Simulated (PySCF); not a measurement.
What PBE and B3LYP cost for C2H5Ge2NO

C2H5Ge2NO has 11 atoms, and is taken here as neutral and with spin multiplicity 1. An NMR calculation at the B3LYP/pcSseg-1 level (175 basis functions) finished in 21 s in PySCF, on 1 thread of an Arm Neoverse V1.

Neighbour distances include: Ge–Ge 2.68 Å, Ge–O 1.79 to 1.82 Å, Ge–C 1.93 to 1.98 Å, C–N 1.16 Å. NMR calculations, run with PySCF 2.14.0 (with in-house routines). Settings: pcSseg-1 (175 functions); density fitting. Each one ran with 1 thread of an Arm Neoverse V1.

Method    Mean C shielding (ppm)  Mean H shielding (ppm)  HOMO–LUMO gap (eV)  Wall time
B97-D     108.5                   26.85                   5.08                33 s
PBE       108.1                   26.58                   4.95                31 s
B3LYP     106.4                   26.99                   6.88                21 s
PBE0      112.3                   26.89                   7.35                21 s
mPW1PW91  111.3                   26.96                   7.39                21 s

With matching settings and hardware, PBE0 took about 0.67 times as long as PBE. A ratio under one can come from fewer iterations or a quieter host.

Each time is the wall time of a single run on a host shared with other jobs, which makes it rough. Results belong to these settings; their convergence is not shown here.
